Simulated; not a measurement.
# How long does HSE06 take for Mo32HS64?

The system is a supercell of composition Mo32HS64 with a charge of +1 per cell. A run at the HSE06 level (97 atoms, 1×1×1 shifted k mesh) needed 34 s, on one NVIDIA H100 GPU and 4 threads of an AMD EPYC 7R13 (Zen 3), building on an earlier run. Every run below took under a minute.

Cell: 97 atoms, edges of 12.489, 12.489 and 12.083 Å, angles of 90°, 90° and 120°, 16.83 Å³ per atom. Single points with forces, computed with an electronic-structure code. Settings: no spin polarisation. Each run used one NVIDIA H100 GPU and 4 threads of an AMD EPYC 7R13 (Zen 3).
- PBE (plane waves to 420 eV with PAW (an earlier set); 2×2×2 shifted mesh; started from an earlier run; also populations and analysis of states): 20 s; gap 1.02 eV, largest force 0.028 eV/Å
- r²SCAN (plane waves to 500 eV with PAW (an earlier set); 1×1×1 shifted mesh): 7.1 s; gap 1.36 eV, largest force 0.325 eV/Å
- HSE06 (plane waves to 420 eV with PAW (an earlier set); 1×1×1 shifted mesh; started from an earlier run; also populations and analysis of states): 34 s; gap 1.84 eV, largest force 0.566 eV/Å

No ratio to PBE is drawn for r²SCAN or HSE06, since the runs differ in settings.

Times are wall-clock times, each measured once on a shared host, where other jobs can slow it. Other jobs may have used the GPU too. The times of the program are those of a development build of December 2026. Gaps lie between the cell's highest filled and lowest empty level on the k mesh. The results hold for the settings shown, and need not be converged.
